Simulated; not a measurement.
C2H6OS at 11 levels of theory: results, times and hardware

C2H6OS (SMILES CS(C)=O) has 10 atoms, and is taken here as neutral and with spin multiplicity 3, which need not be its ground state. A run at the CCSD(T)/def2-SVP level (90 basis functions) needed 77 s, on 1 thread of an Intel Xeon 6975P-C (Granite Rapids). Every run below took under five minutes.

Neighbour distances: S–O 1.48 Å, C–S 1.80 Å, C–H 1.09 Å. Single points, computed with an electronic-structure code. Settings: def2-SVP (90 functions); unrestricted. Each run used 1 thread of an Intel Xeon 6975P-C (Granite Rapids).

Method    Energy (hartree)  Correlation energy (hartree)  Wall time  Notes
BLYP      −552.66621        –                             30 s
revPBE    −552.62279        –                             23 s
r²SCAN    −552.62517        –                             56 s
HF        −551.10617        –                             13 s
B3LYP     −552.74996        –                             66 s
PBE0      −552.42028        –                             23 s
ωB97X     −552.68436        –                             89 s
PBE-QIDH  −552.24168        –                             23 s       8 frozen orbitals
MP2       −551.69124        −0.58507                      13 s       8 frozen orbitals
RPA@PBE   −552.05770        −1.00503                      32 s       8 frozen orbitals
CCSD(T)   −551.76853        −0.66236                      77 s       8 frozen orbitals

No ratio to BLYP is drawn for the higher levels, because of different settings or searches for a lower state. MP2 gives 88 % of the correlation energy of CCSD(T).

The CCSD(T) run was launched with:
    dft run input.yaml --threads 1 --pin off --max-ram 3480MiB --events-out events.jsonl --progress --plain --runs-dir runs

Each time is the wall time of a single run on a host shared with other jobs, which makes it rough. The program was a development build of December 2026, and later builds may differ in speed. Unless noted, its times include a search for a lower state from other starts. The results hold for the settings shown, and need not be converged.
